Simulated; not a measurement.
# Si29C32H36: results and run times by method

The system is a wire of composition Si29C32H36. A run at the HSE06 level (97 atoms, 1×1×4 k mesh) took 2.1 min, on one NVIDIA GB300 GPU and 8 threads of an Arm Neoverse V2. Every run below took under five minutes.

Cell: 97 atoms, edges of 24.200, 24.200 and 4.357 Å, angles of 90°. Single point with forces, populations and analysis of states, run with an electronic-structure code. Settings: plane waves to 420 eV with PAW; a 1×1×4 k mesh; no spin polarisation. HSE06 took 2.1 min on one NVIDIA GB300 GPU and 8 threads of an Arm Neoverse V2. Result: gap 3.65 eV, largest force 0.439 eV/Å.

Starting cell: 97 atoms, edges of 24.200, 24.200 and 4.357 Å, angles of 90°. Its atoms' positions may differ from those above. Relaxation of the atoms, run with an electronic-structure code. Further output: populations. Settings: plane waves to 420 eV with PAW; a 1×1×6 k mesh; no spin polarisation. PBEsol took 23 s on one NVIDIA GB300 GPU and 8 threads of an Arm Neoverse V2. Result: gap 2.56 eV.

Times are wall-clock times, each measured once on a shared host, where other jobs can slow it. Other jobs may have used the GPU too. The times of the program are those of a development build of December 2026. Gaps lie between the cell's highest filled and lowest empty level on the k mesh. The results hold for the settings shown, and need not be converged.
